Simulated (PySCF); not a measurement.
# CBr4 at 3 levels of theory: results, times and hardware

CBr4 (SMILES BrC(Br)(Br)[Br+]) has 5 atoms, and is taken here with a charge of +1 and with spin multiplicity 2. A run at the M06/aug-cc-pVTZ level (282 basis functions) took 3.2 min in PySCF, on 1 thread of an Arm Neoverse V1. Every run below took under five minutes.

Neighbour distances: C–Br 1.91 to 1.92 Å. Single points, computed with PySCF 2.14.0 (with in-house routines). Settings: unrestricted; density fitting. Each run used 1 thread of an Arm Neoverse V1.

| Method | Basis | Energy (hartree) | Wall time | Notes |
| --- | --- | --- | --- | --- |
| r²SCAN-D3(BJ) | def2-TZVPD (265 functions) | −10334.27472 | 2.1 min |  |
| M06 | aug-cc-pVTZ (282 functions) | −10334.21345 | 3.2 min | continuum solvent, dimethylsulfoxide |
| ωB97X-D3(BJ) | ma-def2-TZVP (243 functions) | −10334.08400 | 94 s | continuum solvent, N,N-dimethylformamide |

No ratio to r²SCAN-D3(BJ)/def2-TZVPD is drawn for M06/aug-cc-pVTZ or ωB97X-D3(BJ)/ma-def2-TZVP, since the runs differ in settings.

Each time is the wall time of a single run on a host shared with other jobs, which makes it rough. The results hold for the settings shown, and need not be converged.
